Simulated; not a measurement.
# CH3FGeOSe at 11 levels of theory: results, times and hardware

CH3FGeOSe (SMILES [F][Ge]1([SeH])[CH2][O]1) has 8 atoms, and is taken here as neutral and with spin multiplicity 1. A run at the CCSD(T)/def2-TZVPP level (231 basis functions) finished in 5.4 min, on 4 threads of an Arm Neoverse V1.

Neighbour distances include: Ge–Se 2.31 Å, Ge–F 1.73 Å, Ge–O 1.80 Å, Ge–C 1.89 Å. Single points, computed with an electronic-structure code. Hardware for each run: 4 threads of an Arm Neoverse V1.

| Method | Basis | Energy (hartree) | Correlation energy (hartree) | HOMO–LUMO gap (eV) | Dipole (D) | Wall time | Notes |
| --- | --- | --- | --- | --- | --- | --- | --- |
| BLYP-D4 | def2-TZVPP (231 functions) | −4693.72687 | – | 3.32 | – | 2.4 s |  |
| revPBE-D4 | def2-TZVPP (231 functions) | −4693.24560 | – | 3.43 | – | 2.5 s |  |
| B97M-V | def2-TZVPP (231 functions) | −4692.76810 | – | 3.94 | – | 12 s |  |
| r²SCAN-D4 | def2-TZVPP (231 functions) | −4693.53776 | – | 3.80 | 2.62 | 7.0 s | also forces |
| CAM-B3LYP-D4 | def2-TZVPP (231 functions) | −4693.83156 | – | 7.71 | – | 5.5 s |  |
| HSE06-D4 | def2-TZVPP (231 functions) | −4692.88501 | – | 4.68 | – | 5.0 s |  |
| PBE0-D4 | def2-TZVPP (231 functions) | −4692.89079 | – | 5.44 | – | 4.5 s |  |
| PBE-QIDH | def2-TZVPP (231 functions) | −4692.21190 | – | – | – | 8.5 s | 21 frozen orbitals |
| MP2 | def2-QZVPP (439 functions) | −4691.12757 | −1.79541 | – | – | 30 s | 21 frozen orbitals |
| RPA@PBE | def2-TZVPP (231 functions) | −4690.92384 | −1.78024 | – | – | 8.0 s | 21 frozen orbitals |
| CCSD(T) | def2-TZVPP (231 functions) | −4690.46134 | −1.22900 | – | – | 5.4 min | 21 frozen orbitals |

On like hardware and at like settings, PBE-QIDH/def2-TZVPP took about 3.5 times as long as BLYP-D4/def2-TZVPP, RPA@PBE/def2-TZVPP about 3.3 times and CCSD(T)/def2-TZVPP about 140 times. No ratio to BLYP-D4/def2-TZVPP is drawn for r²SCAN-D4/def2-TZVPP or MP2/def2-QZVPP, since the runs differ in settings.

The CCSD(T)/def2-TZVPP run was launched with `dft run in.yaml --threads 4 --pin off --events-out ev --progress --plain --max-ram 10444MiB`.

Times are wall-clock times, each measured once on a shared host, where other jobs can slow it. The times of the program are those of a development build of December 2026. Unless noted, its times include a search for a lower state from other starts. Results belong to these settings; their convergence is not shown here.
